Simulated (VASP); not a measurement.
# Ti: results and run times by method

The system is a crystal of composition Ti. A run at the r²SCAN level (8 atoms, 4×4×4 k mesh) finished in 4.0 min in VASP, with 1 MPI rank on an Intel Xeon Platinum 8559C (Emerald Rapids). Every run below took under five minutes.

Cell: 8 atoms, space group Pm-3n, edges of 5.168 Å, angles of 90°, 17.25 Å³ per atom. Single points, run with VASP 6.6.1. Settings: a 4×4×4 k mesh; no spin polarisation.

| Method | Basis | Gap (eV) | Pressure (GPa) | Wall time | Hardware | Notes |
| --- | --- | --- | --- | --- | --- | --- |
| PBE | PAW (Ti_sv), 550 eV | none | 0.6 | 61 s | 4 MPI ranks, Intel Xeon 6975P-C (Granite Rapids) | also fields on a grid |
| PBEsol | PAW (Ti_sv), 500 eV | none | −3.9 | 3.0 min | 1 MPI rank, AMD EPYC (Zen 3) | also fields on a grid |
| r²SCAN | PAW (Ti_sv), 520 eV | none | 1.3 | 4.0 min | 1 MPI rank, Intel Xeon Platinum 8559C (Emerald Rapids) |  |

No ratio to PBE is drawn for r²SCAN, since the runs differ in hardware and settings. The time of r²SCAN includes a first step with PBE, which took 62 s. A busy host probably lengthened the run of PBE.

Each step of the r²SCAN run was launched with `mpirun -np 1 vasp_std > vasp.out`.

Times are wall-clock times, each measured once on a shared host, where other jobs can slow it. Results belong to these settings; their convergence is not shown here.
